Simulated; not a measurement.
# The cost of calculations on C2H9N2Nb

C2H9N2Nb has 14 atoms, and is taken here with a charge of −1 and with spin multiplicity 2. A run at the PBE0-DH/cc-pVTZ-DK level (323 basis functions) took 65 s, on 4 threads of an Intel Xeon Platinum 8259CL (Cascade Lake). Every run below took under five minutes.

Neighbour distances: Nb–N 1.74 to 1.97 Å, Nb–C 2.17 Å, N–H 1.01 to 1.02 Å, C–H 1.10 to 1.11 Å. Single point, run with an electronic-structure code. Settings: def2-SVPD (186 functions); unrestricted; no search from other starts; core potential. PBE0 took 11 s on 2 threads of an Arm Neoverse V2. Result: energy −247.76892 hartree.

Another geometry was used too. Neighbour distances: Nb–N 1.74 to 1.97 Å, Nb–C 2.17 Å, N–H 1.01 Å, C–H 1.09 to 1.10 Å. Single point, run with an electronic-structure code. Settings: cc-pVTZ-DK (323 functions); unrestricted. PBE0-DH (18 frozen orbitals) took 65 s on 4 threads of an Intel Xeon Platinum 8259CL (Cascade Lake). Result: energy −4010.11379 hartree.

The PBE0-DH/cc-pVTZ-DK run was launched with `dft run in.yaml --threads 4 --pin off --events-out ev --progress --plain --max-ram 11315MiB`.

Each time is the wall time of a single run on a host shared with other jobs, which makes it rough. The program was a development build of December 2026, and later builds may differ in speed. Unless noted, its times include a search for a lower state from other starts. The results hold for the settings shown, and need not be converged.
